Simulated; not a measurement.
# How long does r²SCAN take for SrCd2Se3?

The system is a crystal of composition SrCd2Se3. A run at the r²SCAN level (6 atoms, 8×8×8 k mesh) took 36 s, on 2 threads of an Arm Neoverse V1.

Cell: 6 atoms, space group I4/mmm, edges of 9.156 Å, angles of 153.3°, 153.3° and 38.1°, 25.72 Å³ per atom. Single points with forces, stress and bands on a path, run with an electronic-structure code. Settings: an 8×8×8 k mesh; no spin polarisation. Hardware for each run: 2 threads of an Arm Neoverse V1.
- PBE (plane waves to 420 eV with PAW): 20 s; gap 0.13 eV, pressure 1.2 GPa, largest force 0.055 eV/Å
- r²SCAN (plane waves to 500 eV with PAW): 36 s; gap 0.69 eV, pressure 0.0 GPa, largest force 0.002 eV/Å

No cost ratio is given, since the runs differ in settings.

The r²SCAN run was launched with `dft run input.yaml --threads 2 --pin off --max-ram 3686MiB --backend cpu --events-out ev --progress --plain --runs-dir out`.

Times are wall-clock times, each measured once on a shared host, where other jobs can slow it. The program was a development build of December 2026, and later builds may differ in speed. Gaps are read on the k mesh, which can miss the band edges. The results hold for the settings shown, and need not be converged.
